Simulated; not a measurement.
# Timings for C7H6BP: r²SCAN and PBE0

C7H6BP (SMILES Bc1cc(C#C)ccp1) has 15 atoms, and is taken here as neutral and with spin multiplicity 3, which need not be its ground state. A run at the PBE0/def2-SVPD level (232 basis functions) needed 41 s, on 2 threads of an Arm Neoverse V2.

Neighbour distances include: C–P 1.75 to 1.76 Å, C–C 1.21 to 1.43 Å, B–C 1.55 Å, C–H 1.07 to 1.10 Å. Single point, computed with an electronic-structure code. Settings: def2-SVPD (232 functions); unrestricted. PBE0 took 41 s on 2 threads of an Arm Neoverse V2. Result: energy −635.56296 hartree.

Another geometry was used too. Neighbour distances include: C–P 1.74 to 1.76 Å, C–C 1.20 to 1.42 Å, B–C 1.54 Å, C–H 1.05 to 1.08 Å. Single point, computed with an electronic-structure code. Settings: def2-SVP (160 functions); unrestricted; no search from other starts. r²SCAN-D4 took 14 s on 2 threads of an Arm Neoverse V2. Result: energy −635.83753 hartree.

The PBE0/def2-SVPD run was launched with `dft run input.yaml --threads 2 --pin off --max-ram 5220MiB --events-out events.jsonl --progress --plain --runs-dir runs`.

Each time is the wall time of a single run on a host shared with other jobs, which makes it rough. The program was a development build of December 2026, and later builds may differ in speed. Unless noted, its times include a search for a lower state from other starts. Results belong to these settings; their convergence is not shown here.
